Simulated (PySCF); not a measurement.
# How long does PBE0 take for C5H13Si?

C5H13Si (SMILES C[C+](C)C(C)[SiH3]) has 19 atoms, and is taken here with a charge of +1 and with spin multiplicity 1. An NMR calculation at the PBE0/pcSseg-1 level (174 basis functions) needed 22 s in PySCF, on 1 thread of an Arm Neoverse V1. Every run below took under a minute.

Neighbour distances: Si–C 2.04 Å, C–C 1.41 to 1.52 Å, Si–H 1.48 Å, C–H 1.10 to 1.11 Å. NMR calculation, computed with PySCF 2.14.0 (with in-house routines). Settings: pcSseg-1 (174 functions); density fitting; continuum solvent, cyclohexane. PBE0 took 22 s on 1 thread of an Arm Neoverse V1. Result: mean C shielding 93.2 ppm, mean H shielding 27.88 ppm, HOMO–LUMO gap 6.37 eV.

Another geometry was used too. Neighbour distances: Si–C 2.05 Å, C–C 1.41 to 1.53 Å, Si–H 1.48 Å, C–H 1.10 to 1.11 Å. NMR calculation, run with PySCF 2.14.0 (with in-house routines). Settings: pcSseg-1 (174 functions); density fitting. revPBE took 34 s on 1 thread of an Arm Neoverse V1. Result: mean C shielding 88.9 ppm, mean H shielding 27.90 ppm, HOMO–LUMO gap 4.23 eV.

Each time is the wall time of a single run on a shared host, where other jobs can slow it. Results belong to these settings; their convergence is not shown here.
